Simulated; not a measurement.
Timings for AlSiH7O2: PBE and B3LYP

AlSiH7O2 has 11 atoms, and is taken here as neutral and with spin multiplicity 1. A geometry optimisation at the B3LYP-D4/6-31G* level (82 basis functions) finished in 66 s, on 2 threads of an Arm Neoverse V1. Every run below took under five minutes.

Neighbour distances at the start include: Al–Si 2.35 Å, Al–O 1.72 Å, Si–H 1.49 Å, O–H 0.96 to 0.97 Å. No bond of normal length joins AlSiH5O2 and H2, which come within 2.47 Å. Geometry optimisation, run with an electronic-structure code. Settings: 6-31G* (82 functions). B3LYP-D4 took 66 s on 2 threads of an Arm Neoverse V1. Result: energy −686.66398 hartree, dipole 2.70 D.

Neighbour distances at the start include: Al–Si 2.35 Å, Al–O 1.72 Å, Si–H 1.51 Å, O–H 0.97 Å. No bond of normal length joins AlSiH5O2 and H2, which come within 2.47 Å. Geometry optimisation, computed with an electronic-structure code. Settings: def2-SVP (99 functions). PBE-D4 took 21 s on 2 threads of an Arm Neoverse V1. Result: energy −685.90615 hartree, dipole 3.06 D.

The B3LYP-D4/6-31G* run was launched with:
    dft run input.yaml --threads 2 --pin off --max-ram 3072MiB --backend cpu --events-out ev --progress --plain --runs-dir out

Times are wall-clock times, each measured once on a host shared with other jobs, which makes it rough. The times of the program are those of a development build of December 2026. Unless noted, its times include a search for a lower state from other starts. The results hold for the settings shown, and need not be converged.
